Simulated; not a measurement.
# Timings for CaBiO3: PBEsol and r²SCAN

The system is a crystal of composition CaBiO3. A relaxation of cell and atoms at the r²SCAN+rVV10 level (10 atoms, 6×6×6 k mesh) finished in 2.6 min, on 4 threads of an Intel Xeon 6975P-C (Granite Rapids).

Starting cell: 10 atoms, space group R3, edges of 5.838, 5.838 and 6.033 Å, angles of 90°, 118.9° and 120°, 14.77 Å³ per atom. Relaxation of cell and atoms, run with an electronic-structure code. Settings: plane waves to 500 eV with PAW; a 6×6×6 k mesh; no spin polarisation. r²SCAN+rVV10 took 2.6 min on 4 threads of an Intel Xeon 6975P-C (Granite Rapids). Result: relaxed volume 14.68 Å³/atom, gap 2.04 eV.

Starting cell: 10 atoms, edges of 5.775, 5.776 and 6.305 Å, angles of 90.4°, 116.8° and 119.3°, 15.66 Å³ per atom. Relaxation of cell and atoms, computed with an electronic-structure code. Settings: plane waves to 420 eV with PAW; a 6×4×4 k mesh; no spin polarisation. PBEsol took 2.0 min on 4 threads of an Intel Xeon 6975P-C (Granite Rapids). Result: relaxed volume 14.77 Å³/atom, gap 1.58 eV.

The r²SCAN+rVV10 run was launched with `dft run input.yaml --threads 4 --pin off --max-ram 4608MiB --backend cpu --events-out ev --progress --plain --runs-dir out`.

Times are wall-clock times, each measured once on a host shared with other jobs, which makes it rough. The times of the program are those of a development build of December 2026. Gaps are read on the k mesh, which can miss the band edges. Results belong to these settings; their convergence is not shown here.
